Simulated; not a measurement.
What HF and r²SCAN cost for CH3FGaO

CH3FGaO (SMILES O[CH2][Ga][F]) has 7 atoms, and is taken here as neutral and with spin multiplicity 2. A run at the r²SCAN-D4/def2-SVP level (89 basis functions) took 3.6 s, on 1 thread of an Intel Xeon Platinum 8375C (Ice Lake). Every run below took under ten seconds.

Neighbour distances include: Ga–F 1.84 Å, Ga–C 2.42 Å, C–O 1.37 Å, O–H 0.97 Å. Single points, computed with an electronic-structure code. Settings: unrestricted. Each run used 1 thread of an Intel Xeon Platinum 8375C (Ice Lake).

Method     Basis                    Energy (hartree)  Wall time  Notes
r²SCAN-D4  def2-SVP (89 functions)  −2139.30224       3.6 s      no search from other starts
HF         STO-3G (36 functions)    −2111.93903       3.9 s

No ratio is drawn from the two times, since the runs differ in settings. ⟨S²⟩ of the unrestricted determinant reaches 1.07, against 0.75 for a pure spin state.

The r²SCAN-D4/def2-SVP run was launched with:
    dft run input.yaml --threads 1 --pin off --max-ram 2610MiB --events-out events.jsonl --progress --plain --runs-dir runs

Each time is the wall time of a single run on a shared host, where other jobs can slow it. The times of the program are those of a development build of December 2026. Unless noted, its times include a search for a lower state from other starts. The results hold for the settings shown, and need not be converged.
